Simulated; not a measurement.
# What HF and r²SCAN cost for BSnGeH2F

BSnGeH2F (SMILES F[B]=[GeH][SnH]) has 6 atoms, and is taken here as neutral and with spin multiplicity 1. A run at the r²SCAN-D4/def2-SVP level (96 basis functions) took 6.9 s, on 1 thread of an AMD EPYC (Zen 3). Every run below took under ten seconds.

Neighbour distances include: Sn–Ge 2.68 Å, B–Ge 1.90 Å, B–F 1.28 Å, Sn–H 1.82 Å. Single points, run with an electronic-structure code. Each one ran with 1 thread of an AMD EPYC (Zen 3).
- r²SCAN-D4 (def2-SVP, 96 functions; no search from other starts; core potential): 6.9 s; energy −2416.84327 hartree, HOMO–LUMO gap 1.76 eV
- HF (STO-3G, 57 functions): 2.8 s; energy −8138.56094 hartree

No ratio is drawn from the two times, since the runs differ in settings.

The r²SCAN-D4/def2-SVP run was launched with `dft run input.yaml --threads 1 --pin off --max-ram 2610MiB --events-out events.jsonl --progress --plain --runs-dir runs`.

Times are wall-clock times, each measured once on a shared host, where other jobs can slow it. The program was a development build of December 2026, and later builds may differ in speed. Unless noted, its times include a search for a lower state from other starts. The results hold for the settings shown, and need not be converged.
